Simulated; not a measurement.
# CBClGe at 3 levels of theory: results, times and hardware

CBClGe (SMILES ClB=[C]=[Ge]) has 4 atoms, and is taken here as neutral and with spin multiplicity 1. A run at the CCSD(T)/def2-TZVPP level (152 basis functions) needed 34 s, on 1 thread of an AMD EPYC (Zen 3). Every run below took under a minute.

Neighbour distances: Ge–C 1.76 Å, B–Cl 1.69 Å, B–C 1.37 Å. Single points, computed with an electronic-structure code. Each one ran with 1 thread of an AMD EPYC (Zen 3).

| Method | Basis | Energy (hartree) | Correlation energy (hartree) | HOMO–LUMO gap (eV) | Dipole (D) | Wall time | Notes |
| --- | --- | --- | --- | --- | --- | --- | --- |
| PBE0 | def2-TZVPD (174 functions) | −2599.65938 | – | 4.67 | 0.08 | 15 s | also forces |
| CCSD(T) | def2-TZVPP (152 functions) | −2598.11258 | −0.70148 | – | – | 34 s | 16 frozen orbitals |

No ratio is drawn from the two times, since the runs differ in settings.

Another geometry was used too. Neighbour distances: Ge–C 1.78 Å, B–Cl 1.65 Å, B–C 1.37 Å. Single point, run with an electronic-structure code. Settings: def2-SVP (78 functions); no search from other starts. r²SCAN-D4 took 3.9 s on 1 thread of an AMD EPYC (Zen 3). Result: energy −2599.59676 hartree, HOMO–LUMO gap 3.26 eV.

The CCSD(T)/def2-TZVPP run was launched with `dft run input.yaml --threads 1 --pin off --max-ram 2610MiB --events-out events.jsonl --progress --plain --runs-dir runs`.

Times are wall-clock times, each measured once on a shared host, where other jobs can slow it. The times of the program are those of a development build of December 2026. Unless noted, its times include a search for a lower state from other starts. The results hold for the settings shown, and need not be converged.
